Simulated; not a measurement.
# C3H7GeN3 at 3 levels of theory: results, times and hardware

C3H7GeN3 (SMILES Nc1cn[n]([GeH3])c1) has 14 atoms, and is taken here as neutral and with spin multiplicity 1. A run at the CCSD(T)/def2-SVP level (151 basis functions) finished in 2.1 min, on 2 threads of an Intel Xeon at 2.5 GHz (Skylake/Cascade Lake).

Neighbour distances include: Ge–N 1.87 Å, N–N 1.34 Å, C–N 1.33 to 1.40 Å, C–C 1.39 to 1.42 Å. Single points, run with an electronic-structure code. Hardware for each run: 2 threads of an Intel Xeon at 2.5 GHz (Skylake/Cascade Lake).
- MP2 (def2-TZVPP, 332 functions; 15 frozen orbitals): 55 s; energy −2357.81826 hartree, correlation energy −1.35680 hartree
- CCSD(T) (def2-SVP, 151 functions; 15 frozen orbitals): 2.1 min; energy −2357.08376 hartree, correlation energy −1.20462 hartree

No ratio is drawn from the two times, since the runs differ in settings.

Another geometry was used too. Neighbour distances include: Ge–N 1.83 Å, N–N 1.34 Å, C–N 1.32 to 1.39 Å, C–C 1.38 to 1.41 Å. Single point, computed with an electronic-structure code. Settings: def2-SVP (151 functions); no search from other starts. r²SCAN-D4 took 6.3 s on 2 threads of an Intel Xeon at 2.5 GHz (Skylake/Cascade Lake). Result: energy −2359.12807 hartree, HOMO–LUMO gap 4.55 eV.

The CCSD(T)/def2-SVP run was launched with `dft run input.yaml --threads 2 --pin off --max-ram 5220MiB --events-out events.jsonl --progress --plain --runs-dir runs`.

Each time is the wall time of a single run on a shared host, where other jobs can slow it. The times of the program are those of a development build of December 2026. Unless noted, its times include a search for a lower state from other starts. The results hold for the settings shown, and need not be converged.
